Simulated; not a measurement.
# The cost of calculations on Ge2H7

Ge2H7 has 9 atoms, and is taken here as neutral and with spin multiplicity 2. A run at the CCSDT(Q)/cc-pVDZ level (89 basis functions) finished in 17 s, on one NVIDIA H100 GPU and 2 threads of an AMD EPYC 7R13 (Zen 3). Every run below took under a minute.

Neighbour distances: Ge–H 1.53 to 1.88 Å. No bond of normal length joins GeH4 and GeH3, which come within 1.99 Å. The geometry need not be a minimum. Single points, run with an electronic-structure code. Settings: cc-pVDZ (89 functions).

| Method | Energy (hartree) | Correlation energy (hartree) | Dipole (D) | Wall time | Hardware | Notes |
| --- | --- | --- | --- | --- | --- | --- |
| PBE | −4157.40295 | – | – | 2.6 s | 1 thread, AMD EPYC 7R13 (Zen 3) | unrestricted |
| B97M-V | −4157.27551 | – | – | 12 s | 1 thread, AMD EPYC 7R13 (Zen 3) | unrestricted |
| r²SCAN | −4158.02710 | – | 0.08 | 7.5 s | 1 thread, AMD EPYC 7R13 (Zen 3) | unrestricted; also forces |
| HF | −4154.64668 | – | – | 2.4 s | 1 thread, AMD EPYC 7R13 (Zen 3) | unrestricted |
| B3LYP | −4158.15725 | – | – | 4.5 s | 1 thread, AMD EPYC 7R13 (Zen 3) | unrestricted |
| PBE0 | −4157.52178 | – | 0.07 | 5.5 s | 1 thread, AMD EPYC 7R13 (Zen 3) | unrestricted; also forces |
| ωB97M-V | −4157.78077 | – | 0.03 | 18 s | 1 thread, AMD EPYC 7R13 (Zen 3) | unrestricted; also forces |
| B2PLYP | −4157.19322 | – | – | 5.0 s | 1 thread, AMD EPYC 7R13 (Zen 3) | 28 frozen orbitals; unrestricted |
| RPA@PBE | −4155.06561 | −0.46591 | – | 3.7 s | 1 thread, AMD EPYC 7R13 (Zen 3) | 28 frozen orbitals; unrestricted |
| MRCISD+Q(3,3) | −4154.91918 | – | – | 7.5 s | 1 × NVIDIA H100 + 2 threads, AMD EPYC 7R13 (Zen 3) | frozen core; restricted open-shell |
| CCSD(T) | −4154.92082 | −0.27414 | – | 21 s | 1 thread, AMD EPYC 7R13 (Zen 3) | 28 frozen orbitals; unrestricted; also forces |
| CCSDT(Q) | −4154.92240 | −0.27571 | – | 17 s | 1 × NVIDIA H100 + 2 threads, AMD EPYC 7R13 (Zen 3) | 28 frozen orbitals; unrestricted |

No ratio to PBE is drawn for the higher levels, because of different hardware or settings or searches for a lower state. CCSDT(Q) lies 1.58 millihartree below CCSD(T).

The CCSDT(Q) run was launched with `dft run in.yaml --threads 2 --pin off --events-out ev --progress --plain --max-ram 16896MiB --backend cuda --devices 0, --max-vram 18GiB`.

Each time is the wall time of a single run on a host shared with other jobs, which makes it rough. Other jobs may have used the GPU too. The program was a development build of December 2026, and later builds may differ in speed. Unless noted, its times include a search for a lower state from other starts. The results hold for the settings shown, and need not be converged.
